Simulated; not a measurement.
# The cost of calculations on C4H6N2OS

C4H6N2OS (SMILES NC(=O)C=CC(N)=S) has 14 atoms, and is taken here as neutral and with spin multiplicity 1. A run at the CCSD(T)/def2-SVP level (146 basis functions) needed 42 s, on 4 threads of an Arm Neoverse V1.

Neighbour distances include: C–S 1.67 Å, C–O 1.23 Å, C–N 1.34 to 1.36 Å, C–C 1.36 to 1.48 Å. Single points, computed with an electronic-structure code. Hardware for each run: 4 threads of an Arm Neoverse V1.
- MP2 (def2-TZVPP, 343 functions; 12 frozen orbitals): 12 s; energy −737.85180 hartree, correlation energy −1.44844 hartree
- CCSD(T) (def2-SVP, 146 functions; 12 frozen orbitals): 42 s; energy −737.13414 hartree, correlation energy −1.25922 hartree

No ratio is drawn from the two times, since the runs differ in settings.

Another geometry was used too. Neighbour distances include: C–S 1.66 Å, C–O 1.22 Å, C–N 1.33 to 1.35 Å, C–C 1.35 to 1.47 Å. Single point, computed with an electronic-structure code. Settings: def2-SVP (146 functions); no search from other starts. r²SCAN-D4 took 2.2 s on 4 threads of an Arm Neoverse V1. Result: energy −738.38316 hartree.

The CCSD(T)/def2-SVP run was launched with `dft run input.yaml --threads 4 --pin off --max-ram 7830MiB --events-out events.jsonl --progress --plain --runs-dir runs`.

Times are wall-clock times, each measured once on a shared host, where other jobs can slow it. The times of the program are those of a development build of December 2026. Unless noted, its times include a search for a lower state from other starts. The results hold for the settings shown, and need not be converged.
